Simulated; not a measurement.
# WGa47N48: results and run times by method

The system is a supercell of composition WGa47N48 with a charge of +1 per cell. A run at the HSE06 level (96 atoms, 1×1×1 shifted k mesh) took 85 s, on one NVIDIA GB200 GPU and 8 threads of an Arm Neoverse V2. Every run below took under five minutes.

Cell: 96 atoms, edges of 9.548, 11.025 and 10.371 Å, angles of 90°, 11.37 Å³ per atom. Single point with forces, populations and analysis of states, run with an electronic-structure code. Settings: plane waves to 420 eV with PAW; a 1×1×1 shifted k mesh; spin-polarised; symmetry off. HSE06 took 85 s on one NVIDIA GB200 GPU and 8 threads of an Arm Neoverse V2. Result: gap 2.27 eV, largest force 0.274 eV/Å, net moment 2.00 μB.

Starting cell: 96 atoms, edges of 9.548, 11.025 and 10.371 Å, angles of 90°, 11.37 Å³ per atom. Its atoms' positions may differ from those above. Relaxation of the atoms, run with an electronic-structure code. Further output: populations. Settings: plane waves to 420 eV with PAW; a 1×1×1 shifted k mesh; no spin polarisation; symmetry off. PBEsol took 11 s on one NVIDIA GB300 GPU and 8 threads of an Arm Neoverse V2. Result: gap 0.03 eV.

The HSE06 run was launched with `dft run in.yaml --threads 8 --pin off --max-ram 118750MiB --runs-dir r --events-out ev --progress --plain --backend cuda --devices 0, --max-vram 170GiB`.

Times are wall-clock times, each measured once on a host shared with other jobs, which makes it rough. Other jobs may have used the GPU too. The program was a development build of December 2026, and later builds may differ in speed. With spin, its times can include a search for a lower state. Gaps lie between the cell's highest filled and lowest empty level on the k mesh. The results hold for the settings shown, and need not be converged.
